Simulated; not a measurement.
# What r²SCAN and CCSD(T) cost for C3H9ClOSi2

C3H9ClOSi2 (SMILES Cl[SiH2]O[SiH2]C1CC1) has 16 atoms, and is taken here as neutral and with spin multiplicity 1. A run at the CCSD(T)/def2-SVP level (155 basis functions) finished in 55 s, on 4 threads of an Arm Neoverse N1. Every run below took under a minute.

Neighbour distances include: Si–Cl 2.08 Å, Si–O 1.63 to 1.67 Å, Si–C 1.85 Å, C–C 1.50 to 1.52 Å. Single points, computed with an electronic-structure code. Hardware for each run: 4 threads of an Arm Neoverse N1.
- MP2 (def2-TZVPP, 376 functions; 19 frozen orbitals): 20 s; energy −1232.48421 hartree, correlation energy −1.16980 hartree
- CCSD(T) (def2-SVP, 155 functions; 19 frozen orbitals): 55 s; energy −1231.74528 hartree, correlation energy −1.02405 hartree

No ratio is drawn from the two times, since the runs differ in settings.

Another geometry was used too. Neighbour distances include: Si–Cl 2.01 Å, Si–O 1.61 to 1.63 Å, Si–C 1.88 Å, C–C 1.49 to 1.51 Å. Single point, computed with an electronic-structure code. Settings: def2-SVP (155 functions); no search from other starts. r²SCAN-D4 took 3.9 s on 4 threads of an Arm Neoverse N1. Result: energy −1233.58440 hartree.

The CCSD(T)/def2-SVP run was launched with `dft run input.yaml --threads 4 --pin off --max-ram 7830MiB --events-out events.jsonl --progress --plain --runs-dir runs`.

Times are wall-clock times, each measured once on a shared host, where other jobs can slow it. The program was a development build of December 2026, and later builds may differ in speed. Unless noted, its times include a search for a lower state from other starts. The results hold for the settings shown, and need not be converged.
